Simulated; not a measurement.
# What PBE and r²SCAN cost for Mo2Se3

The system is a crystal of composition Mo2Se3. A run at the r²SCAN level (5 atoms, 12×12×4 k mesh) finished in 26 s, on 1 thread of an Intel Xeon 6975P-C (Granite Rapids). Every run below took under five minutes.

Cell: 5 atoms, space group P-6m2, edges of 3.324, 3.324 and 11.538 Å, angles of 90°, 90° and 120°, 22.08 Å³ per atom. Single points with forces and stress, computed with an electronic-structure code. Settings: a 12×12×4 k mesh; no spin polarisation. Each run used 1 thread of an Intel Xeon 6975P-C (Granite Rapids).

| Method | Basis | Gap (eV) | Pressure (GPa) | Largest force (eV/Å) | Wall time | Notes |
| --- | --- | --- | --- | --- | --- | --- |
| PBE | PAW, 420 eV | none | 0.0 | 0.004 | 65 s | started from an earlier run; also bands on a path, DOS, Bader charges, populations and fields on a grid |
| r²SCAN | PAW, 500 eV | none | −1.3 | 0.263 | 26 s |  |

No ratio is drawn from the two times, since the runs differ in settings.

The r²SCAN run was launched with `dft run input.yaml --threads 1 --pin off --max-ram 2560MiB --backend cpu --events-out ev --progress --plain --runs-dir out`.

Each time is the wall time of a single run on a shared host, where other jobs can slow it. The times of the program are those of a development build of December 2026. The results hold for the settings shown, and need not be converged.
